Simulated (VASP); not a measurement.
LiSrAlSb2 at 3 levels of theory: results, times and hardware

The system is a crystal of composition LiSrAlSb2. A run at the r²SCAN level (5 atoms, 6×6×4 k mesh) took 3.1 min in VASP, with 1 MPI rank on an Intel Xeon Platinum 8559C (Emerald Rapids).

Cell: 5 atoms, space group P3m1, edges of 4.600, 4.600 and 7.831 Å, angles of 90°, 90° and 120°, 28.70 Å³ per atom. Single points with forces and stress, run with VASP 6.6.1. Settings: no spin polarisation.

Method  Basis                               k mesh  Gap (eV)  Pressure (GPa)  Largest force (eV/Å)  Wall time  Hardware
PBE     PAW (Al, Li_sv, Sb, Sr_sv), 520 eV  6×6×2   none      –               0.024                 53 s       1 MPI rank, Intel Xeon Platinum 8259CL (Cascade Lake)
PBEsol  PAW (Al, Li_sv, Sb, Sr_sv), 750 eV  6×6×4   none      −1.6            0.043                 1.9 min    1 MPI rank, Intel Xeon Platinum 8375C (Ice Lake)
r²SCAN  PAW (Al, Li_sv, Sb, Sr_sv), 520 eV  6×6×4   0.10      –               0.174                 3.1 min    1 MPI rank, Intel Xeon Platinum 8559C (Emerald Rapids)

No ratio to PBE is drawn for r²SCAN, since the runs differ in hardware and settings. The time of r²SCAN includes a first step with PBE, which took 35 s.

Each step of the r²SCAN run was launched with:
    mpirun -np 1 vasp_std > vasp.out

Times are wall-clock times, each measured once on a host shared with other jobs, which makes it rough. Gaps are read on the k mesh, which can miss the band edges. The results hold for the settings shown, and need not be converged.
